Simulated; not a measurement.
# GaSi2H4ClF at 2 levels of theory: results, times and hardware

GaSi2H4ClF has 9 atoms, and is taken here with a charge of +1 and with spin multiplicity 1. A run at the r²SCAN-D4/def2-SVP level (120 basis functions) took 1.8 s, on 2 threads of an Intel Xeon Platinum 8375C (Ice Lake). Every run below took under ten seconds.

Neighbour distances include: Ga–Cl 2.69 Å, Ga–Si 2.83 Å, Si–Cl 2.11 Å, Si–F 1.71 Å. No bond of normal length joins GaSiHCl and SiH3F, which come within 2.48 Å. Single points, run with an electronic-structure code. Each run used 2 threads of an Intel Xeon Platinum 8375C (Ice Lake).

| Method | Basis | Energy (hartree) | HOMO–LUMO gap (eV) | Wall time | Notes |
| --- | --- | --- | --- | --- | --- |
| r²SCAN-D4 | def2-SVP (120 functions) | −3065.29764 | 2.73 | 1.8 s | no search from other starts |
| HF | STO-3G (54 functions) | −3026.84494 | – | 1.8 s |  |

No cost ratio is given, since the runs differ in settings.

The r²SCAN-D4/def2-SVP run was launched with `dft run input.yaml --threads 2 --pin off --max-ram 4350MiB --events-out events.jsonl --progress --plain --runs-dir runs`.

Each time is the wall time of a single run on a shared host, where other jobs can slow it. The times of the program are those of a development build of December 2026. Unless noted, its times include a search for a lower state from other starts. The results hold for the settings shown, and need not be converged.
